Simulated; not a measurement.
How long does HSE06 take for C127NH?

The system is a supercell of composition C127NH. A run at the HSE06 level (129 atoms, 1×1×1 shifted k mesh) finished in 13 s, on one NVIDIA H100 GPU and 4 threads of an AMD EPYC 7R13 (Zen 3), building on an earlier run. Every run below took under a minute.

Cell: 129 atoms, edges of 10.102 Å, angles of 60°, 5.65 Å³ per atom. Single points with forces, computed with an electronic-structure code. Settings: no spin polarisation. Each run used one NVIDIA H100 GPU and 4 threads of an AMD EPYC 7R13 (Zen 3).

Method  Basis                         k mesh         Gap (eV)  Largest force (eV/Å)  Wall time  Notes
PBE     PAW (an earlier set), 420 eV  2×2×2 shifted  4.04      0.157                 7.8 s      started from an earlier run; also populations and analysis of states
r²SCAN  PAW (an earlier set), 500 eV  2×2×2 shifted  4.40      0.783                 4.6 s
HSE06   PAW (an earlier set), 420 eV  1×1×1 shifted  5.68      0.776                 13 s       started from an earlier run; also populations and analysis of states

No ratio to PBE is drawn for r²SCAN or HSE06, since the runs differ in settings.

Each time is the wall time of a single run on a host shared with other jobs, which makes it rough. Other jobs may have used the GPU too. The program was a development build of December 2026, and later builds may differ in speed. Gaps lie between the cell's highest filled and lowest empty level on the k mesh. The 1×1×1 mesh is coarse, and a denser one would cost more. The results hold for the settings shown, and need not be converged.
